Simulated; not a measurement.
# Rb2 at 5 levels of theory: results, times and hardware

Rb2 has 2 atoms, and is taken here as neutral and with spin multiplicity 3, which need not be its ground state. A geometry optimisation at the B2PLYP/def2-TZVPP level (80 basis functions) took 57 s, on 2 threads of an Arm Neoverse V1. Every run below took under a minute.

No bond of normal length joins Rb and Rb, which come within 5.55 Å. Geometry optimisations, computed with an electronic-structure code. Settings: unrestricted; core potential.

| Method | Basis | Energy (hartree) | Wall time | Hardware | Notes |
| --- | --- | --- | --- | --- | --- |
| PBE-D4 | def2-SVP (48 functions) | −48.17079 | 53 s | 1 thread, Intel Xeon at 2.5 GHz (Skylake/Cascade Lake) |  |
| r²SCAN-D4 | def2-TZVPP (80 functions) | −48.19520 | 55 s | 2 threads, Arm Neoverse V1 |  |
| HF | def2-SVP (48 functions) | −47.60475 | 14 s | 1 thread, Intel Xeon at 2.5 GHz (Skylake/Cascade Lake) |  |
| B3LYP-D4 | def2-TZVPP (80 functions) | −48.20742 | 14 s | 2 threads, Arm Neoverse V1 |  |
| B2PLYP | def2-TZVPP (80 functions) | −48.01671 | 57 s | 2 threads, Arm Neoverse V1 | no frozen orbitals |

No ratio to PBE-D4/def2-SVP is drawn for r²SCAN-D4/def2-TZVPP, B3LYP-D4/def2-TZVPP or B2PLYP/def2-TZVPP, since the runs differ in hardware and settings.

The B2PLYP/def2-TZVPP run was launched with `dft run input.yaml --threads 2 --pin off --max-ram 5120MiB --backend cpu --events-out ev --progress --plain --runs-dir out`.

Times are wall-clock times, each measured once on a host shared with other jobs, which makes it rough. The times of the program are those of a development build of December 2026. Unless noted, its times include a search for a lower state from other starts. The results hold for the settings shown, and need not be converged.
